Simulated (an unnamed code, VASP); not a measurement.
# Timings for Cu2Sn: PBE and r²SCAN

The system is a crystal of composition Cu2Sn. A run at the r²SCAN level (3 atoms, 12×12×12 k mesh) needed 3.3 min in VASP, with 1 MPI rank on an Intel Xeon Platinum 8488C (Sapphire Rapids).

Starting cell: 3 atoms, space group Fm-3m, edges of 4.089 Å, angles of 60°, 16.11 Å³ per atom. Relaxation of cell and atoms, computed with the unnamed code. Settings: plane waves to 420 eV with PAW; a 6×6×6 k mesh; no spin polarisation; PBE. Result: relaxed volume 18.52 Å³/atom, no gap.

Another cell: 3 atoms, space group Fm-3m, edges of 4.237 Å, angles of 60°, 17.93 Å³ per atom. Single point, run with VASP 6.6.1. Settings: plane waves to 520 eV with PAW (Cu, Sn_d); a 12×12×12 k mesh; no spin polarisation. r²SCAN took 3.3 min with 1 MPI rank on an Intel Xeon Platinum 8488C (Sapphire Rapids). Result: no gap, pressure 0.3 GPa.

The time of r²SCAN includes a first step with PBE, which took 56 s.

Each step of the r²SCAN run was launched with `mpirun -np 1 vasp_std > vasp.out`.

Each time is the wall time of a single run on a shared host, where other jobs can slow it. The results hold for the settings shown, and need not be converged.
